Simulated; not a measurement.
# How long does PBE0 take for C2H5ClGeO?

C2H5ClGeO (SMILES O=C[CH2][GeH2][Cl]) has 10 atoms, and is taken here as neutral and with spin multiplicity 3, which need not be its ground state. A run at the PBE0/def2-TZVPD level (259 basis functions) took 17 s, on 2 threads of an Intel Xeon. Every run below took under a minute.

Neighbour distances include: Ge–Cl 2.18 Å, Ge–C 1.98 Å, C–O 1.21 Å, C–C 1.50 Å. Single point, computed with an electronic-structure code. Settings: def2-TZVPD (259 functions); unrestricted. PBE0 took 17 s on 2 threads of an Intel Xeon. Result: energy −2691.03533 hartree.

Another geometry was used too. Neighbour distances include: Ge–Cl 2.08 Å, Ge–C 2.01 Å, C–O 1.20 Å, C–C 1.48 Å. Single point, computed with an electronic-structure code. Settings: def2-SVP (117 functions); unrestricted; no search from other starts. r²SCAN-D4 took 5.4 s on 2 threads of an Intel Xeon. Result: energy −2690.90288 hartree.

The PBE0/def2-TZVPD run was launched with `dft run input.yaml --threads 2 --pin off --max-ram 4350MiB --events-out events.jsonl --progress --plain --runs-dir runs`.

Times are wall-clock times, each measured once on a host shared with other jobs, which makes it rough. The program was a development build of December 2026, and later builds may differ in speed. Unless noted, its times include a search for a lower state from other starts. Results belong to these settings; their convergence is not shown here.
